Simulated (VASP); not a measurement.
# The cost of calculations on ThNi2P2

The system is a crystal of composition ThNi2P2. A run at the HSE06 level (5 atoms, 3×3×3 k mesh) took 29 min in VASP, with 1 MPI rank on an AMD EPYC 9R14 (Zen 4).

Cell: 5 atoms, space group I4/mmm, edges of 3.954, 3.954 and 5.564 Å, angles of 69.2°, 69.2° and 90°, 15.04 Å³ per atom. Single point with forces and stress, run with VASP 6.6.1. Settings: plane waves to 520 eV with PAW (Ni, P, Th); a 3×3×3 k mesh; no spin polarisation. HSE06 took 29 min with 1 MPI rank on an AMD EPYC 9R14 (Zen 4). Result: no gap, pressure −2.4 GPa, largest force 0.836 eV/Å.

The forces show that the atoms are well away from equilibrium. The time of HSE06 includes a first step with PBE, which took 16 s.

Another cell: 5 atoms, space group I4/mmm, edges of 4.043, 4.043 and 5.710 Å, angles of 69.3°, 69.3° and 90°, 16.16 Å³ per atom. Single point with forces and stress, run with VASP 6.6.1. Settings: plane waves to 800 eV with PAW (Ni, P, Th); a 9×9×9 k mesh; no spin polarisation. r²SCAN took 25 min with 1 MPI rank on an AMD EPYC (Zen 5). Result: no gap, pressure −11.1 GPa, largest force 1.496 eV/Å.

The forces show that the atoms are well away from equilibrium. The time of r²SCAN includes a first step with PBE, which took 6.8 min.

Each step of the HSE06 run was launched with `mpirun -np 1 vasp_std > vasp.out`.

Each time is the wall time of a single run on a host shared with other jobs, which makes it rough. The 3×3×3 mesh is coarse, and a denser one would cost more. The results hold for the settings shown, and need not be converged.
